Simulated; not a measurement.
# PtNi3C at 2 levels of theory: results, times and hardware

The system is a crystal of composition PtNi3C. A run at the r²SCAN level (5 atoms, 10×10×10 k mesh) finished in 24 s, on 1 thread of an Arm Neoverse V1.

Cell: 5 atoms, space group Pm-3m, edges of 3.808 Å, angles of 90°, 11.04 Å³ per atom. Single points with forces and stress, computed with an electronic-structure code. Settings: a 10×10×10 k mesh; no spin polarisation. Hardware for each run: 1 thread of an Arm Neoverse V1.
- PBE (plane waves to 420 eV with PAW): 7.4 s; no gap, pressure 0.0 GPa
- r²SCAN (plane waves to 500 eV with PAW): 24 s; no gap, pressure −6.4 GPa

No ratio is drawn from the two times, since the runs differ in settings.

The r²SCAN run was launched with `dft run input.yaml --threads 1 --pin off --max-ram 2560MiB --backend cpu --events-out ev --progress --plain --runs-dir out`.

Times are wall-clock times, each measured once on a host shared with other jobs, which makes it rough. The program was a development build of December 2026, and later builds may differ in speed. The results hold for the settings shown, and need not be converged.
